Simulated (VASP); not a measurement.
# Timings for Na3LuCl6: LDA and r²SCAN

The system is a crystal of composition Na3LuCl6. A run at the r²SCAN level (10 atoms, 3×3×3 k mesh) took 23 min in VASP, with 1 MPI rank on an AMD EPYC 7R43 (Zen 3).

Cell: 10 atoms, space group Fm-3m, edges of 7.431 Å, angles of 60°, 29.01 Å³ per atom. Single points with forces and stress, run with VASP 6.6.1. Settings: a 3×3×3 k mesh; no spin polarisation.

| Method | Basis | Gap (eV) | Pressure (GPa) | Largest force (eV/Å) | Wall time | Hardware |
| --- | --- | --- | --- | --- | --- | --- |
| LDA | PAW (Cl, Lu, Na_pv), 520 eV | 3.62 | −2.3 | 0.120 | 1.8 min | 1 MPI rank, Intel Xeon Platinum 8259CL (Cascade Lake) |
| r²SCAN | PAW (Cl, Lu, Na_pv), 660 eV | 4.68 | −0.5 | 0.084 | 23 min | 1 MPI rank, AMD EPYC 7R43 (Zen 3) |

No ratio is drawn from the two times, since the runs differ in hardware and settings. The time of r²SCAN includes a first step with PBE, which took 5.3 min.

Each step of the r²SCAN run was launched with `mpirun -np 1 vasp_std > vasp.out`.

Times are wall-clock times, each measured once on a host shared with other jobs, which makes it rough. Gaps are read on the k mesh, which can miss the band edges. The results hold for the settings shown, and need not be converged.
